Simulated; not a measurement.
# Timings for Al2B6: PBE, MP2 and more

Al2B6 has 8 atoms, and is taken here as neutral and with spin multiplicity 5, which need not be its ground state. A run at the MP2/def2-TZVP level (260 basis functions) took 3.3 s, on 4 threads of an AMD EPYC 9R45 (Zen 5), building on an earlier run. Every run below took under ten seconds.

Neighbour distances: Al–B 2.05 to 2.39 Å, B–B 1.56 to 1.91 Å. Single points, computed with an electronic-structure code. Settings: unrestricted; no search from other starts. Each one ran with 4 threads of an AMD EPYC 9R45 (Zen 5).

| Method | Basis | Energy (hartree) | Correlation energy (hartree) | Wall time | Notes |
| --- | --- | --- | --- | --- | --- |
| LDA | def2-TZVP (260 functions) | −630.01610 | – | 1.3 s | started from an earlier run |
| PBE-D4 | def2-TZVP (260 functions) | −633.25327 | – | 2.1 s | started from an earlier run |
| r²SCAN-D4 | def2-TZVP (260 functions) | −633.60008 | – | 9.0 s | started from an earlier run |
| HF | 6-31G (80 functions) | −631.44263 | – | 0.45 s |  |
| B3LYP-D4 | 6-31G (80 functions) | −633.59386 | – | 0.95 s |  |
| PBE0-D4 | def2-TZVP (260 functions) | −633.30925 | – | 4.1 s | started from an earlier run |
| PBE-QIDH | def2-TZVP (260 functions) | −633.07305 | – | 7.0 s | 16 frozen orbitals; started from an earlier run |
| MP2 | def2-TZVP (260 functions) | −632.33387 | −0.69531 | 3.3 s | 16 frozen orbitals; started from an earlier run |

No ratio to PBE-D4/def2-TZVP is drawn for the higher levels, because of different settings or a start from an earlier run. ⟨S²⟩ of the unrestricted determinant reaches 6.38, against 6.00 for a pure spin state.

The MP2/def2-TZVP run was launched with `dft run in.yaml --threads 4 --pin off --events-out ev --progress --plain --max-ram 4787MiB`.

Each time is the wall time of a single run on a shared host, where other jobs can slow it. The program was a development build of December 2026, and later builds may differ in speed. The results hold for the settings shown, and need not be converged.
